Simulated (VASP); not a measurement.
The cost of calculations on TbTe

The system is a crystal of composition TbTe. A run at the r²SCAN+U level (2 atoms, 5×5×5 k mesh) finished in 2.5 min in VASP, with 1 MPI rank on an AMD EPYC 7R43 (Zen 3). Every run below took under five minutes.

Cell: 2 atoms, space group Pm-3m, edges of 3.707 Å, angles of 90°, 25.46 Å³ per atom. Single points, computed with VASP 6.6.1. Settings: a 5×5×5 k mesh.

Method    Basis                 Gap (eV)  Pressure (GPa)  Net moment (μB)  Wall time  Hardware                                         Notes
PBE+U     PAW (Tb, Te), 600 eV  none      5.2             6.37             1.7 min    1 MPI rank, Intel Xeon 6975P-C (Granite Rapids)  U = 2 eV on Tb; spin-polarised; also populations
r²SCAN+U  PAW (Tb, Te), 520 eV  none      9.5             –                2.5 min    1 MPI rank, AMD EPYC 7R43 (Zen 3)                U = 6 eV on Tb; no spin polarisation

No cost ratio is given, since the runs differ in hardware and settings.

The r²SCAN+U run was launched with:
    mpirun -np 1 vasp_std > vasp.out

Times are wall-clock times, each measured once on a shared host, where other jobs can slow it. Some runs may not have reached the lowest state. Results belong to these settings; their convergence is not shown here.
